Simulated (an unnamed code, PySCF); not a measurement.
B3N3H12 at 13 levels of theory: results, times and hardware

B3N3H12 has 18 atoms, and is taken here as neutral and with spin multiplicity 1. A run at the CCSD(T)/def2-SVP level (144 basis functions) took 27 s in the unnamed code, on 4 threads of an Arm Neoverse V1, building on an earlier run.

Neighbour distances: B–N 1.59 Å, N–H 1.02 Å, B–H 1.22 to 1.23 Å. Single points, run with the unnamed code. Settings: no search from other starts. Each run used 4 threads of an Arm Neoverse V1.

Method      Basis                      Energy (hartree)  Correlation energy (hartree)  HOMO–LUMO gap (eV)  Wall time  Notes
LDA         def2-TZVP (258 functions)  −243.99671        –                             5.78                1.8 s      started from an earlier run
PBE-D3(BJ)  def2-SVP (144 functions)   −245.66195        –                             –                   1.6 s
r²SCAN-D4   def2-TZVP (258 functions)  −246.12048        –                             6.85                6.0 s      started from an earlier run
HF          6-31G (78 functions)       −244.41656        –                             16.00               0.45 s
B3LYP-D4    6-31G (78 functions)       −246.14574        –                             8.56                1.3 s
PBE0-D4     def2-TZVP (258 functions)  −245.97457        –                             8.07                4.0 s      started from an earlier run
r²SCANh-D4  def2-TZVP (258 functions)  −246.11304        –                             7.59                7.0 s      started from an earlier run
B2PLYP      def2-TZVP (258 functions)  −246.03650        –                             –                   7.5 s      6 frozen orbitals; started from an earlier run
MP2         def2-TZVP (258 functions)  −245.60877        −0.99739                      –                   4.2 s      6 frozen orbitals; started from an earlier run
RPA@PBE     def2-TZVP (258 functions)  −246.22446        −1.67068                      –                   8.5 s      6 frozen orbitals; started from an earlier run
CCSD(T)     def2-SVP (144 functions)   −245.28740        −0.93849                      –                   27 s       6 frozen orbitals; started from an earlier run

No ratio to PBE-D3(BJ)/def2-SVP is drawn for the higher levels, since the runs differ in settings.

Another geometry was used too. Neighbour distances: B–N 1.58 Å, N–H 1.02 Å, B–H 1.22 to 1.23 Å. NMR calculations, run with PySCF 2.14.0 (with in-house routines). Settings: pcSseg-1 (162 functions); density fitting. Each one ran with 1 thread of an Intel Xeon at 2.7 GHz.

Method  Mean H shielding (ppm)  HOMO–LUMO gap (eV)  Notes
KT2     28.93                   6.16
PBE0    29.12                   8.36                also field gradients and fields on a grid

The CCSD(T)/def2-SVP run was launched with:
    dft run in.yaml --threads 4 --pin off --events-out ev --progress --plain --max-ram 4787MiB

Times are wall-clock times, each measured once on a shared host, where other jobs can slow it. The unnamed code was a development build of December 2026, and later builds may differ in speed. Results belong to these settings; their convergence is not shown here.
